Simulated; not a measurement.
# AlGeH2BrF2: results and run times by method

AlGeH2BrF2 has 7 atoms, and is taken here as neutral and with spin multiplicity 1. A run at the r²SCAN-D4/def2-SVP level (120 basis functions) took 2.7 s, on 2 threads of an Intel Xeon Platinum 8259CL (Cascade Lake). Every run below took under ten seconds.

Neighbour distances include: Ge–Br 2.55 Å, Al–Br 2.44 Å, Al–Ge 2.78 Å, Ge–F 1.81 Å. Single points, run with an electronic-structure code. Hardware for each run: 2 threads of an Intel Xeon Platinum 8259CL (Cascade Lake).
- r²SCAN-D4 (def2-SVP, 120 functions; no search from other starts): 2.7 s; energy −5093.69066 hartree, HOMO–LUMO gap 3.75 eV
- HF (STO-3G, 57 functions): 0.58 s; energy −5032.71440 hartree

No cost ratio is given, since the runs differ in settings.

The r²SCAN-D4/def2-SVP run was launched with `dft run input.yaml --threads 2 --pin off --max-ram 4350MiB --events-out events.jsonl --progress --plain --runs-dir runs`.

Times are wall-clock times, each measured once on a shared host, where other jobs can slow it. The program was a development build of December 2026, and later builds may differ in speed. Unless noted, its times include a search for a lower state from other starts. The results hold for the settings shown, and need not be converged.
